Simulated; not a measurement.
What r²SCAN and CCSD(T) cost for CH3FGaO

CH3FGaO (SMILES [CH2]O.[F][Ga]) has 7 atoms, and is taken here as neutral and with spin multiplicity 2. A run at the CCSD(T)/def2-SVP level (89 basis functions) took 48 s, on 1 thread of an Intel Xeon Platinum 8259CL (Cascade Lake). Every run below took under a minute.

Neighbour distances: Ga–F 1.86 Å, C–O 1.35 Å, O–H 0.99 Å, C–H 1.09 Å. No bond of normal length joins CH3O and GaF, which come within 1.74 Å. Single points, run with an electronic-structure code. Settings: unrestricted. Each run used 1 thread of an Intel Xeon Platinum 8259CL (Cascade Lake).

Method   Basis                       Energy (hartree)  Correlation energy (hartree)  Wall time  Notes
MP2      def2-TZVPP (183 functions)  −2138.11910       −0.85936                      23 s       12 frozen orbitals
CCSD(T)  def2-SVP (89 functions)     −2137.48264       −0.73820                      48 s       12 frozen orbitals

No cost ratio is given, since the runs differ in settings.

Another geometry was used too. Neighbour distances: Ga–F 1.87 Å, C–O 1.37 Å, O–H 0.97 Å, C–H 1.07 Å. No bond of normal length joins CH3O and GaF, which come within 2.03 Å. Single point, run with an electronic-structure code. Settings: def2-SVP (89 functions); unrestricted; no search from other starts. r²SCAN-D4 took 3.6 s on 1 thread of an Intel Xeon Platinum 8375C (Ice Lake). Result: energy −2139.29537 hartree.

The CCSD(T)/def2-SVP run was launched with:
    dft run input.yaml --threads 1 --pin off --max-ram 2610MiB --events-out events.jsonl --progress --plain --runs-dir runs

Times are wall-clock times, each measured once on a shared host, where other jobs can slow it. The program was a development build of December 2026, and later builds may differ in speed. Unless noted, its times include a search for a lower state from other starts. The results hold for the settings shown, and need not be converged.
